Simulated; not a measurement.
What PBEsol and HSE06 cost for WZn47O48

The system is a supercell of composition WZn47O48. A run at the HSE06 level (96 atoms, 1×1×1 shifted k mesh) finished in 78 s, on one NVIDIA GB200 GPU and 8 threads of an Arm Neoverse V2.

Cell: 96 atoms, edges of 9.690, 11.189 and 10.429 Å, angles of 90°, 11.78 Å³ per atom. Single point with forces, populations and analysis of states, run with an electronic-structure code. Settings: plane waves to 420 eV with PAW; a 1×1×1 shifted k mesh; spin-polarised; symmetry off. HSE06 took 78 s on one NVIDIA GB200 GPU and 8 threads of an Arm Neoverse V2. Result: gap 1.22 eV, largest force 0.106 eV/Å, net moment 2.00 μB.

At one k point in this cell, the results of HSE06 may be off.

Starting cell: 96 atoms, edges of 9.690, 11.189 and 10.429 Å, angles of 90°, 11.78 Å³ per atom. Its atoms' positions may differ from those above. Relaxation of the atoms, run with an electronic-structure code. Further output: populations. Settings: plane waves to 420 eV with PAW; a 1×1×1 shifted k mesh; no spin polarisation; symmetry off. PBEsol took 12 s on one NVIDIA GB200 GPU and 8 threads of an Arm Neoverse V2. Result: gap 0.38 eV.

The HSE06 run was launched with:
    dft run in.yaml --threads 8 --pin off --max-ram 118750MiB --runs-dir r --events-out ev --progress --plain --backend cuda --devices 0, --max-vram 170GiB

Times are wall-clock times, each measured once on a shared host, where other jobs can slow it. Other jobs may have used the GPU too. The times of the program are those of a development build of December 2026. With spin, its times can include a search for a lower state. Gaps lie between the cell's highest filled and lowest empty level on the k mesh. The results hold for the settings shown, and need not be converged.
